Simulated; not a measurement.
# What PBE and RPA@PBE cost for Si6H14O19

Si6H14O19 has 39 atoms, and is taken here as neutral and with spin multiplicity 1. A run at the RPA@PBE/def2-SVP level (444 basis functions) finished in 7.5 s, on one NVIDIA H100 GPU and 4 threads of an AMD EPYC 7R13 (Zen 3), building on an earlier run.

Neighbour distances: Si–O 1.63 to 1.69 Å, O–H 0.97 to 0.99 Å. Single points, run with an electronic-structure code. Settings: no search from other starts. Each one ran with one NVIDIA H100 GPU and 4 threads of an AMD EPYC 7R13 (Zen 3).

| Method | Basis | Energy (hartree) | Correlation energy (hartree) | HOMO–LUMO gap (eV) | Dipole (D) | Wall time | Notes |
| --- | --- | --- | --- | --- | --- | --- | --- |
| PBE-D4 | def2-TZVP (895 functions) | −3174.38281 | – | 5.36 | – | 7.5 s | density fitting; started from an earlier run |
| r²SCAN-D4 | def2-TZVP (895 functions) | −3175.94687 | – | 6.29 | 7.61 | 9.0 s | density fitting; started from an earlier run; also forces |
| HF | 6-31G (277 functions) | −3164.31556 | – | 15.85 | – | 2.8 s |  |
| B3LYP-D4 | 6-31G (277 functions) | −3175.02708 | – | 6.96 | – | 5.5 s |  |
| HSE06 | 6-31++G** (558 functions) | −3173.56404 | – | – | – | 16 s | unrestricted; density fitting |
| PBE0-D4 | def2-TZVP (895 functions) | −3174.53041 | – | 8.02 | 7.65 | 9.5 s | density fitting; started from an earlier run; also forces |
| B2PLYP | def2-TZVP (895 functions) | −3175.13425 | – | – | – | 9.5 s | 49 frozen orbitals; density fitting; started from an earlier run |
| MP2 | def2-SVP (444 functions) | −3167.81778 | −4.06027 | – | – | 4.4 s | 49 frozen orbitals; started from an earlier run |
| RPA@PBE | def2-SVP (444 functions) | −3169.48926 | −5.99735 | – | – | 7.5 s | 49 frozen orbitals; started from an earlier run |

No ratio to PBE-D4/def2-TZVP is drawn for the higher levels, because of different settings or a start from an earlier run. A busy host probably lengthened these runs.

The RPA@PBE/def2-SVP run was launched with `dft run in.yaml --threads 4 --pin off --events-out ev --progress --plain --max-ram 46080MiB --backend cuda --devices 0, --max-vram 37GiB`.

Times are wall-clock times, each measured once on a shared host, where other jobs can slow it. Other jobs may have used the GPU too. The program was a development build of December 2026, and later builds may differ in speed. The results hold for the settings shown, and need not be converged.
